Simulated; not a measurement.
# CH5SSi: results and run times by method

CH5SSi (SMILES C[SiH2][S]) has 8 atoms, and is taken here as neutral and with spin multiplicity 2. A run at the CCSD(T)/def2-SVP level (75 basis functions) finished in 5.4 s, on 1 thread of an AMD EPYC 9R45 (Zen 5). Every run below took under a minute.

Neighbour distances: Si–S 2.15 Å, Si–C 1.89 Å, Si–H 1.50 to 1.51 Å, C–H 1.11 Å. Single points, run with an electronic-structure code. Settings: unrestricted. Hardware for each run: 1 thread of an AMD EPYC 9R45 (Zen 5).

| Method | Basis | Energy (hartree) | Correlation energy (hartree) | Dipole (D) | Wall time | Notes |
| --- | --- | --- | --- | --- | --- | --- |
| PBE0 | def2-TZVPD (171 functions) | −728.51227 | – | 1.67 | 13 s | also forces |
| MP2 | def2-TZVPP (185 functions) | −727.74183 | −0.44765 | – | 9.3 s | 11 frozen orbitals |
| CCSD(T) | def2-SVP (75 functions) | −727.41876 | −0.41039 | – | 5.4 s | 11 frozen orbitals |

No ratio to PBE0/def2-TZVPD is drawn for MP2/def2-TZVPP or CCSD(T)/def2-SVP, since the runs differ in settings.

Another geometry was used too. Neighbour distances: Si–S 2.12 Å, Si–C 1.90 Å, Si–H 1.46 Å, C–H 1.09 Å. Single point, run with an electronic-structure code. Settings: def2-SVP (75 functions); unrestricted; no search from other starts. r²SCAN-D4 took 3.6 s on 1 thread of an AMD EPYC 9R45 (Zen 5). Result: energy −728.46033 hartree.

The CCSD(T)/def2-SVP run was launched with `dft run input.yaml --threads 1 --pin off --max-ram 2610MiB --events-out events.jsonl --progress --plain --runs-dir runs`.

Times are wall-clock times, each measured once on a shared host, where other jobs can slow it. The program was a development build of December 2026, and later builds may differ in speed. Unless noted, its times include a search for a lower state from other starts. The results hold for the settings shown, and need not be converged.
